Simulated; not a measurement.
# Timings for C4H7FS2: HF and r²SCAN

C4H7FS2 (SMILES CSC1CSC1F) has 14 atoms, and is taken here as neutral and with spin multiplicity 1. A run at the r²SCAN-D4/def2-SVP level (141 basis functions) took 0.66 s, on 4 threads of an AMD EPYC 9R45 (Zen 5). Every run below took under ten seconds.

Neighbour distances: C–S 1.82 to 1.83 Å, C–F 1.36 Å, C–C 1.53 Å, C–H 1.08 to 1.09 Å. Single points, computed with an electronic-structure code. Each run used 4 threads of an AMD EPYC 9R45 (Zen 5).
- r²SCAN-D4 (def2-SVP, 141 functions; no search from other starts): 0.66 s; energy −1052.20191 hartree
- HF (STO-3G, 50 functions): 0.12 s; energy −1038.08986 hartree

No cost ratio is given, since the runs differ in settings.

The r²SCAN-D4/def2-SVP run was launched with `dft run input.yaml --threads 4 --pin off --max-ram 7830MiB --events-out events.jsonl --progress --plain --runs-dir runs`.

Each time is the wall time of a single run on a shared host, where other jobs can slow it. The program was a development build of December 2026, and later builds may differ in speed. Unless noted, its times include a search for a lower state from other starts. The results hold for the settings shown, and need not be converged.
